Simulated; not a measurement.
# The cost of calculations on C2H10GeOSi

C2H10GeOSi (SMILES CO[SiH2][CH2][GeH3]) has 15 atoms, and is taken here as neutral and with spin multiplicity 1. A run at the CCSD(T)/def2-SVP level (142 basis functions) needed 26 s, on 4 threads of an Arm Neoverse V1.

Neighbour distances include: Ge–C 1.96 Å, Si–O 1.67 Å, Si–C 1.86 Å, C–O 1.41 Å. Single points, computed with an electronic-structure code. Each one ran with 4 threads of an Arm Neoverse V1.
- MP2 (def2-TZVPP, 323 functions; 17 frozen orbitals): 7.5 s; energy −2521.81222 hartree, correlation energy −0.98069 hartree
- CCSD(T) (def2-SVP, 142 functions; 17 frozen orbitals): 26 s; energy −2521.16945 hartree, correlation energy −0.89122 hartree

No ratio is drawn from the two times, since the runs differ in settings.

Another geometry was used too. Neighbour distances include: Ge–C 1.96 Å, Si–O 1.62 Å, Si–C 1.90 Å, C–O 1.39 Å. Single point, run with an electronic-structure code. Settings: def2-SVP (142 functions); no search from other starts. r²SCAN-D4 took 1.9 s on 4 threads of an Arm Neoverse V1. Result: energy −2523.37192 hartree.

The CCSD(T)/def2-SVP run was launched with `dft run input.yaml --threads 4 --pin off --max-ram 7830MiB --events-out events.jsonl --progress --plain --runs-dir runs`.

Times are wall-clock times, each measured once on a host shared with other jobs, which makes it rough. The times of the program are those of a development build of December 2026. Unless noted, its times include a search for a lower state from other starts. Results belong to these settings; their convergence is not shown here.
